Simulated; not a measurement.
# Timings for SiHCl2F: PBE, CCSD(T) and more

SiHCl2F has 5 atoms, and is taken here as neutral and with spin multiplicity 1. A run at the CCSD(T)/def2-TZVPP level (171 basis functions) needed 38 s, on 2 threads of an Arm Neoverse V1. Every run below took under a minute.

Neighbour distances: Si–Cl 2.09 Å, Si–F 1.62 Å, Cl–H 1.28 Å. No bond of normal length joins SiClF and HCl, which come within 2.68 Å. Single points, run with an electronic-structure code. Each run used 2 threads of an Arm Neoverse V1.

| Method | Basis | Energy (hartree) | Correlation energy (hartree) | HOMO–LUMO gap (eV) | Wall time | Notes |
| --- | --- | --- | --- | --- | --- | --- |
| BLYP-D4 | def2-TZVPP (171 functions) | −1310.51007 | – | – | 1.8 s |  |
| PBE-D4 | def2-TZVPP (171 functions) | −1309.89443 | – | – | 1.6 s |  |
| B97M-V | def2-TZVPP (171 functions) | −1310.15734 | – | – | 7.0 s |  |
| r²SCAN-D4 | def2-TZVPP (171 functions) | −1310.37670 | – | – | 3.8 s |  |
| B3LYP-D4 | def2-TZVPP (171 functions) | −1310.56642 | – | – | 2.3 s |  |
| PBE0-D4 | def2-TZVPP (171 functions) | −1309.98896 | – | 5.60 | 2.7 s |  |
| ωB97M-V | def2-TZVPP (171 functions) | −1310.42531 | – | – | 8.0 s |  |
| PBE-QIDH | def2-TZVPP (171 functions) | −1309.71956 | – | – | 4.1 s | 16 frozen orbitals |
| MP2 | def2-QZVPP (297 functions) | −1308.97602 | −0.81635 | – | 11 s | 16 frozen orbitals |
| RPA@PBE | def2-TZVPP (171 functions) | −1309.26765 | −1.20026 | – | 3.3 s | 16 frozen orbitals |
| CCSD(T) | def2-TZVPP (171 functions) | −1308.93653 | −0.81632 | – | 38 s | 16 frozen orbitals |

On like hardware and at like settings, PBE-QIDH/def2-TZVPP took about 2.6 times as long as PBE-D4/def2-TZVPP, RPA@PBE/def2-TZVPP about 2.1 times and CCSD(T)/def2-TZVPP about 23 times. No ratio to PBE-D4/def2-TZVPP is drawn for MP2/def2-QZVPP, since the runs differ in settings.

The CCSD(T)/def2-TZVPP run was launched with `dft run in.yaml --threads 2 --pin off --events-out ev --progress --plain --max-ram 4352MiB`.

Each time is the wall time of a single run on a host shared with other jobs, which makes it rough. The times of the program are those of a development build of December 2026. Unless noted, its times include a search for a lower state from other starts. Results belong to these settings; their convergence is not shown here.
